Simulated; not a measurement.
# Timings for C3H2OZn: HF and r²SCAN

C3H2OZn has 7 atoms, and is taken here as neutral and with spin multiplicity 1. A run at the r²SCAN-D4/def2-SVP level (97 basis functions) took 5.1 s, on 1 thread of an Intel Xeon at 2.5 GHz (Skylake/Cascade Lake). Every run below took under ten seconds.

Neighbour distances include: Zn–C 2.10 Å, C–O 1.35 Å, C–C 1.21 to 1.41 Å, O–H 0.97 Å. Single points, computed with an electronic-structure code. Hardware for each run: 1 thread of an Intel Xeon at 2.5 GHz (Skylake/Cascade Lake).
- r²SCAN-D4 (def2-SVP, 97 functions; no search from other starts): 5.1 s; energy −1969.44136 hartree
- HF (STO-3G, 40 functions): 6.0 s; energy −1944.25573 hartree

No cost ratio is given, since the runs differ in settings.

The r²SCAN-D4/def2-SVP run was launched with `dft run input.yaml --threads 1 --pin off --max-ram 2610MiB --events-out events.jsonl --progress --plain --runs-dir runs`.

Times are wall-clock times, each measured once on a host shared with other jobs, which makes it rough. The times of the program are those of a development build of December 2026. Unless noted, its times include a search for a lower state from other starts. The results hold for the settings shown, and need not be converged.
